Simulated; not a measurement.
# How long does HSE06 take for CuIn16O24?

The system is a supercell of composition CuIn16O24 with a charge of +1 per cell. A run at the HSE06 level (41 atoms, 1×1×1 shifted k mesh) finished in 53 s, on one NVIDIA H100 GPU and 2 threads of an AMD EPYC 7R13 (Zen 3). Every run below took under a minute.

Cell: 41 atoms, edges of 8.911 Å, angles of 109.5°, 13.28 Å³ per atom. Single points with forces, run with an electronic-structure code. Settings: no spin polarisation. Each one ran with one NVIDIA H100 GPU and 2 threads of an AMD EPYC 7R13 (Zen 3).

| Method | Basis | k mesh | Gap (eV) | Largest force (eV/Å) | Wall time |
| --- | --- | --- | --- | --- | --- |
| LDA | PAW, 420 eV | 1×1×1 shifted | 1.90 | 0.241 | 7.3 s |
| PBE | PAW, 420 eV | 2×2×2 shifted | 0.75 | 0.092 | 11 s |
| r²SCAN | PAW, 500 eV | 1×1×1 shifted | 2.18 | 0.148 | 12 s |
| HSE06 | PAW, 420 eV | 1×1×1 shifted | 3.56 | 0.216 | 53 s |

No ratio to PBE is drawn for r²SCAN or HSE06, since the runs differ in settings. From LDA to HSE06 the gap goes from 1.90 to 3.56 eV.

Each time is the wall time of a single run on a shared host, where other jobs can slow it. Other jobs may have used the GPU too. The times of the program are those of a development build of December 2026. Gaps lie between the cell's highest filled and lowest empty level on the k mesh. The 1×1×1 mesh is coarse, and a denser one would cost more. The results hold for the settings shown, and need not be converged.
